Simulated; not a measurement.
# The cost of calculations on CsCuF4

The system is a crystal of composition CsCuF4. A relaxation of cell and atoms at the r²SCAN+rVV10 level (6 atoms, 8×8×8 k mesh) finished in 5.3 min, on 2 threads of an AMD EPYC (Zen 3). Every run below took under ten minutes.

Starting cell: 6 atoms, space group R-3m, edges of 7.249 Å, angles of 31.8°, 15.68 Å³ per atom. Relaxation of cell and atoms, computed with an electronic-structure code. Further output: fields on a grid. Settings: plane waves to 500 eV with PAW; an 8×8×8 k mesh; no spin polarisation. r²SCAN+rVV10 took 5.3 min on 2 threads of an AMD EPYC (Zen 3). Result: relaxed volume 15.53 Å³/atom, no gap.

Starting cell: 6 atoms, space group R-3m, edges of 7.432 Å, angles of 34.3°, 19.36 Å³ per atom. Relaxation of cell and atoms, computed with an electronic-structure code. Settings: plane waves to 420 eV with PAW; a 6×6×6 k mesh; no spin polarisation. PBEsol took 2.5 min on 2 threads of an AMD EPYC (Zen 3). Result: relaxed volume 15.68 Å³/atom, no gap.

The r²SCAN+rVV10 run was launched with `dft run input.yaml --threads 2 --pin off --max-ram 2211MiB --backend cpu --events-out ev --progress --plain --runs-dir out`.

Each time is the wall time of a single run on a shared host, where other jobs can slow it. The program was a development build of December 2026, and later builds may differ in speed. The results hold for the settings shown, and need not be converged.
